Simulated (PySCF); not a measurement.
C4H7BrO at 3 levels of theory: results, times and hardware

C4H7BrO (SMILES COCC=CBr) has 13 atoms, and is taken here as neutral and with spin multiplicity 1. An NMR calculation at the PBE0/pcSseg-1 level (161 basis functions) needed 18 s in PySCF, on 1 thread of an Arm Neoverse V2. Every run below took under a minute.

Neighbour distances: C–Br 1.89 Å, C–O 1.40 Å, C–C 1.32 to 1.50 Å, C–H 1.08 to 1.10 Å. NMR calculations, computed with PySCF 2.14.0 (with in-house routines). Settings: density fitting.

Method   Basis                     Mean C shielding (ppm)  Mean H shielding (ppm)  HOMO–LUMO gap (eV)  Wall time  Hardware                   Notes
B3LYP    pcSseg-0 (84 functions)   84.8                    28.91                   6.79                8.5 s      1 thread, Arm Neoverse V1  also field gradients
PBE0     pcSseg-1 (161 functions)  84.9                    27.19                   7.09                18 s       1 thread, Arm Neoverse V2  also field gradients
ωB97X-D  6-31G (86 functions)      107.5                   28.63                   11.00               16 s       1 thread, Arm Neoverse V1  also fields on a grid

No ratio to B3LYP/pcSseg-0 is drawn for PBE0/pcSseg-1 or ωB97X-D/6-31G, since the runs differ in hardware or settings.

Times are wall-clock times, each measured once on a host shared with other jobs, which makes it rough. The results hold for the settings shown, and need not be converged.
